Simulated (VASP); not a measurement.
# The cost of calculations on Ba2YRuO5

The system is a supercell of composition Ba2YRuO5. A run at the r²SCAN level (9 atoms, 4×4×4 shifted k mesh) finished in 29 min in VASP, with 1 MPI rank on an AMD EPYC (Zen 5).

Cell: 9 atoms, edges of 5.918 Å, angles of 60°, 16.28 Å³ per atom. Single point with forces and stress, run with VASP 6.6.1. Settings: plane waves to 520 eV with PAW (Ba_sv, O, Ru_pv, Y_sv); a 3×3×3 k mesh; no spin polarisation. PBE took 4.7 min with 1 MPI rank on an Intel Xeon Platinum 8259CL (Cascade Lake). Result: no gap, pressure 2.6 GPa, largest force 0.033 eV/Å.

Another structure of this composition: 9 atoms, edges of 6.190, 5.792 and 5.797 Å, angles of 59.9°, 60.7° and 61.2°, 16.54 Å³ per atom. Single point with forces and stress, computed with VASP 6.6.1. Settings: plane waves to 580 eV with PAW (Ba_sv, O, Ru_pv, Y_sv); a 4×4×4 shifted k mesh; no spin polarisation. r²SCAN took 29 min with 1 MPI rank on an AMD EPYC (Zen 5). Result: no gap, pressure 4.2 GPa, largest force 6.277 eV/Å.

The forces show that the atoms are well away from equilibrium. The time of r²SCAN includes a first step with PBE, which took 8.0 min.

Each step of the r²SCAN run was launched with `mpirun -np 1 vasp_std > vasp.out`.

Times are wall-clock times, each measured once on a host shared with other jobs, which makes it rough. Results belong to these settings; their convergence is not shown here.
